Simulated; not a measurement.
MoCu31O16: results and run times by method

The system is a supercell of composition MoCu31O16. A run at the HSE06 level (48 atoms, 1×1×1 shifted k mesh) needed 38 s, on one NVIDIA GB200 GPU and 8 threads of an Arm Neoverse V2. Every run below took under a minute.

Cell: 48 atoms, edges of 8.445 Å, angles of 90°, 12.55 Å³ per atom. Single points with forces, populations and analysis of states, run with an electronic-structure code. Settings: a 1×1×1 shifted k mesh; spin-polarised; symmetry off. Hardware for each run: one NVIDIA GB200 GPU and 8 threads of an Arm Neoverse V2.

Method  Basis        Gap (eV)  Largest force (eV/Å)  Net moment (μB)  Wall time
r²SCAN  PAW, 500 eV  0.50      0.391                 1.00             6.7 s
HSE06   PAW, 420 eV  1.19      0.599                 1.00             38 s

No cost ratio is given, since the runs differ in settings. At one k point in this cell, the results of HSE06 may be off.

The HSE06 run was launched with:
    dft run in.yaml --threads 8 --pin off --max-ram 118750MiB --runs-dir r --events-out ev --progress --plain --backend cuda --devices 0, --max-vram 170GiB

Each time is the wall time of a single run on a shared host, where other jobs can slow it. Other jobs may have used the GPU too. The program was a development build of December 2026, and later builds may differ in speed. With spin, its times can include a search for a lower state. Gaps lie between the cell's highest filled and lowest empty level on the k mesh. The 1×1×1 mesh is coarse, and a denser one would cost more. Some runs may not have reached the lowest state. Results belong to these settings; their convergence is not shown here.
